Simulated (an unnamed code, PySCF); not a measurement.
How long does B97-2 take for C3H5O2?

C3H5O2 (SMILES [CH2]C(=O)OC) has 10 atoms, and is taken here as neutral and with spin multiplicity 2. A run at the B97-2/def2-TZVP level (185 basis functions) finished in 10 s in PySCF, on 1 thread of an Arm Neoverse V2.

Neighbour distances: C–O 1.21 to 1.41 Å, C–C 1.45 Å, C–H 1.09 to 1.10 Å. Single points, computed with PySCF 2.14.0 (with in-house routines). Settings: def2-TZVP (185 functions); unrestricted; density fitting. Each one ran with 1 thread of an Arm Neoverse V2.

Method  Energy (hartree)  Dipole (D)  Wall time
B97-2   −267.73526        1.90        10 s
M06-2X  −267.71722        1.94        27 s

No ratio is drawn from the two times, since the runs differ in settings.

Neighbour distances at the start: C–O 1.23 to 1.43 Å, C–C 1.45 Å, C–H 1.10 to 1.11 Å. Geometry optimisation, run with the unnamed code. Settings: def2-SVP (95 functions); unrestricted; PBE-D4. Result: energy −267.22090 hartree, dipole 1.67 D.

Each time is the wall time of a single run on a shared host, where other jobs can slow it. The results hold for the settings shown, and need not be converged.
